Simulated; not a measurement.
# What PBE and r²SCAN cost for LiTaSe2

The system is a crystal of composition LiTaSe2. A run at the r²SCAN level (8 atoms, 6×6×2 k mesh) needed 11 s, on 1 thread of an Intel Xeon 6975P-C (Granite Rapids). Every run below took under five minutes.

Starting cell: 8 atoms, space group P6_3mc, edges of 3.488, 3.488 and 14.214 Å, angles of 90°, 90° and 120°, 18.72 Å³ per atom. Relaxation of cell and atoms, computed with an electronic-structure code. Settings: plane waves to 420 eV with PAW; a 12×12×4 k mesh; no spin polarisation. PBE took 4.8 min on 1 thread of an Intel Xeon at 2.5 GHz (Skylake/Cascade Lake). Result: relaxed volume 18.74 Å³/atom, gap 0.47 eV.

Another cell: 8 atoms, space group P6_3/mmc, edges of 3.469, 3.469 and 13.433 Å, angles of 90°, 90° and 60°, 17.50 Å³ per atom. Single point with forces, stress and fields on a grid, run with an electronic-structure code. Settings: plane waves to 500 eV with PAW; a 6×6×2 k mesh; no spin polarisation. r²SCAN took 11 s on 1 thread of an Intel Xeon 6975P-C (Granite Rapids). Result: gap 0.81 eV, pressure 3.5 GPa, largest force 0.372 eV/Å.

The r²SCAN run was launched with `dft run input.yaml --threads 1 --pin off --max-ram 2560MiB --backend cpu --events-out ev --progress --plain --runs-dir out`.

Times are wall-clock times, each measured once on a shared host, where other jobs can slow it. The times of the program are those of a development build of December 2026. Gaps are read on the k mesh, which can miss the band edges. The results hold for the settings shown, and need not be converged.
